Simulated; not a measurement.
How long does r²SCAN take for BaAl2Si2?

The system is a crystal of composition BaAl2Si2. A relaxation of cell and atoms at the r²SCAN level (20 atoms, 3×8×3 k mesh) finished in 2.1 min, on 6 threads of an Intel Xeon Platinum 8259CL (Cascade Lake). Every run below took under ten minutes.

Starting cell: 20 atoms, space group Pnma, edges of 10.070, 4.234 and 10.866 Å, angles of 90°, 23.16 Å³ per atom. Relaxations of cell and atoms, run with an electronic-structure code. Settings: no spin polarisation.

Method  Basis                         k mesh  Relaxed volume (Å³/atom)  Gap (eV)  Wall time  Hardware
PBE     PAW, 420 eV                   4×8×4   23.51                     none      5.7 min    1 thread, Arm Neoverse V2
r²SCAN  PAW (an earlier set), 500 eV  3×8×3   23.41                     none      2.1 min    6 threads, Intel Xeon Platinum 8259CL (Cascade Lake)

No cost ratio is given, since the runs differ in hardware and settings.

The r²SCAN run was launched with:
    dft run input.yaml --threads 6 --pin off --max-ram 14336MiB --backend cpu --events-out ev --progress --plain --runs-dir out

Each time is the wall time of a single run on a shared host, where other jobs can slow it. The times of the program are those of a development build of December 2026. Results belong to these settings; their convergence is not shown here.
